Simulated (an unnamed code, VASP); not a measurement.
# C18H2O2: results and run times by method

The system is a slab of composition C18H2O2. A run at the HSE06 level (22 atoms, 4×4×1 k mesh) took 10 s in the unnamed code, on one NVIDIA GB300 GPU and 8 threads of an Arm Neoverse V2.

Cell: 22 atoms, edges of 2.513, 2.513 and 32.427 Å, angles of 90°, 90° and 120°. Single points with forces, populations and analysis of states, computed with the unnamed code. Settings: a 4×4×1 k mesh; no spin polarisation. Each one ran with one NVIDIA GB300 GPU and 8 threads of an Arm Neoverse V2.
- r²SCAN (plane waves to 500 eV with PAW): 2.4 s; gap 4.14 eV, largest force 0.781 eV/Å
- HSE06 (plane waves to 420 eV with PAW): 10 s; gap 4.76 eV, largest force 0.892 eV/Å

No cost ratio is given, since the runs differ in settings. The forces show that the atoms are well away from equilibrium.

Cell: 22 atoms, edges of 2.513, 2.513 and 32.427 Å, angles of 90°, 90° and 120°. Its atoms' positions may differ from those above. Single point with forces and stress, computed with VASP 6.6.1. Settings: plane waves to 520 eV with PAW (C, H, O); a 1×1×1 k mesh; no spin polarisation. PBEsol result: largest force 10.344 eV/Å.

The forces show that the atoms are well away from equilibrium.

Each time is the wall time of a single run on a host shared with other jobs, which makes it rough. Other jobs may have used the GPU too. The unnamed code was a development build of December 2026, and later builds may differ in speed. Gaps lie between the cell's highest filled and lowest empty level on the k mesh. The 1×1×1 and 4×4×1 meshes are coarse, and a denser one would cost more. Results belong to these settings; their convergence is not shown here.
